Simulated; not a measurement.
# In36Se35 at 3 levels of theory: results, times and hardware

The system is a supercell of composition In36Se35. A run at the HSE06 level (71 atoms, 1×1×1 shifted k mesh) finished in 40 s, on one NVIDIA H100 GPU and 4 threads of an AMD EPYC 7R13 (Zen 3), building on an earlier run.

Cell: 71 atoms, edges of 11.921, 11.921 and 16.895 Å, angles of 76.4°, 76.4° and 60°, 28.18 Å³ per atom. Single points with forces, computed with an electronic-structure code. Settings: no spin polarisation. Each one ran with one NVIDIA H100 GPU and 4 threads of an AMD EPYC 7R13 (Zen 3).

| Method | Basis | k mesh | Gap (eV) | Largest force (eV/Å) | Wall time | Notes |
| --- | --- | --- | --- | --- | --- | --- |
| PBEsol | PAW (an earlier set), 420 eV | 2×2×2 shifted | 0.72 | 0.105 | 20 s | started from an earlier run; also populations and analysis of states |
| r²SCAN | PAW (an earlier set), 500 eV | 2×2×2 shifted | 0.96 | 0.206 | 11 s |  |
| HSE06 | PAW (an earlier set), 420 eV | 1×1×1 shifted | 1.39 | 0.222 | 40 s | started from an earlier run; also populations and analysis of states |

No ratio to PBEsol is drawn for r²SCAN or HSE06, since the runs differ in settings.

Each time is the wall time of a single run on a host shared with other jobs, which makes it rough. Other jobs may have used the GPU too. The times of the program are those of a development build of December 2026. Gaps lie between the cell's highest filled and lowest empty level on the k mesh. The results hold for the settings shown, and need not be converged.
